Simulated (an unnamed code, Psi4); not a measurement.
C2H4I2 at 15 levels of theory: results, times and hardware

C2H4I2 has 8 atoms, and is taken here with a charge of +1 and with spin multiplicity 2. A run at the CCSD(T)/def2-SVP level (100 basis functions) finished in 11 min in the unnamed code, on 1 thread of an Arm Neoverse V1.

Neighbour distances: C–I 2.15 Å, C–C 1.50 Å, C–H 1.09 Å. Single points, computed with the unnamed code. Settings: def2-SVP (100 functions); unrestricted; core potential. Hardware for each run: 1 thread of an Arm Neoverse V1.

Method    Energy (hartree)  Correlation energy (hartree)  Wall time  Notes
BLYP      −673.47792        –                             59 s
PBE       −673.49998        –                             2.1 min
r²SCAN    −673.80678        –                             2.0 min
HF        −670.97864        –                             53 s
B3LYP     −673.81268        –                             1.7 min
HSE06     −673.54362        –                             1.9 min
PBE0      −673.54974        –                             1.8 min
PBE-QIDH  −672.92251        –                             65 s       10 frozen orbitals
MP2       −671.47994        −0.50131                      88 s       10 frozen orbitals
RPA@PBE   −671.80215        −0.88178                      3.2 min    10 frozen orbitals
CCSD(T)   −671.53859        −0.55996                      11 min     10 frozen orbitals

No ratio to PBE is drawn for the higher levels, because of different settings or searches for a lower state. MP2 gives 90 % of the correlation energy of CCSD(T).

The geometry is the same as above. Single points, computed with Psi4 1.11. Settings: def2-SVP (100 functions); unrestricted; core potential.

Method  Energy (hartree)  Correlation energy (hartree)  Notes
revPBE  −673.69550        –
r²SCAN  −673.80631        –
HF      −670.95464        –
M06-2X  −673.40428        –
B2PLYP  −672.95845        –                             10 frozen orbitals; density fitting for correlation
MP2     −671.48381        −0.52917                      10 frozen orbitals
MP3     −671.51521        −0.56057                      10 frozen orbitals

The CCSD(T) run was launched with:
    dft run job.yaml --threads 1 --pin off --max-ram 3480MiB --events-out events.jsonl --progress --plain --runs-dir runs

Times are wall-clock times, each measured once on a shared host, where other jobs can slow it. The unnamed code was a development build of December 2026, and later builds may differ in speed. Unless noted, its times include a search for a lower state from other starts. The results hold for the settings shown, and need not be converged.
